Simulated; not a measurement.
# AlGeNH: results and run times by method

AlGeNH has 4 atoms, and is taken here with a charge of +1 and with spin multiplicity 5, which need not be its ground state. A run at the CCSDT(Q)/cc-pVDZ level (64 basis functions) took 1.9 min, on 1 thread of an Intel Xeon at 2.8 GHz.

Neighbour distances: Ge–N 1.88 Å, Al–N 1.81 Å, Al–H 1.61 Å. Single points, run with an electronic-structure code. Settings: cc-pVDZ (64 functions); unrestricted. Each one ran with 1 thread of an Intel Xeon at 2.8 GHz.

| Method | Energy (hartree) | Correlation energy (hartree) | Wall time | Notes |
| --- | --- | --- | --- | --- |
| PBE | −2373.74698 | – | 21 s |  |
| revPBE | −2374.04147 | – | 24 s |  |
| r²SCAN | −2374.19516 | – | 59 s | also forces |
| HF | −2371.91237 | – | 10 s |  |
| B3LYP | −2374.33199 | – | 18 s |  |
| BHLYP | −2374.23342 | – | 12 s |  |
| PBE0 | −2373.82501 | – | 18 s | also forces |
| B2PLYP | −2373.68011 | – | 16 s | 20 frozen orbitals |
| RPA@PBE | −2372.25547 | −0.41476 | 22 s | 20 frozen orbitals |
| CCSD | −2372.13000 | −0.21762 | 45 s | 20 frozen orbitals |
| CCSD(T) | −2372.13500 | −0.22262 | 17 s | 20 frozen orbitals |
| CCSDT(Q) | −2372.13674 | −0.22436 | 1.9 min | 20 frozen orbitals |

No ratio to PBE is drawn for the higher levels, because of different settings or searches for a lower state. CCSDT(Q) lies 1.74 millihartree below CCSD(T).

The CCSDT(Q) run was launched with `dft run in.yaml --threads 1 --pin off --events-out ev --progress --plain --max-ram 2393MiB`.

Times are wall-clock times, each measured once on a shared host, where other jobs can slow it. The times of the program are those of a development build of December 2026. Unless noted, its times include a search for a lower state from other starts. The results hold for the settings shown, and need not be converged.
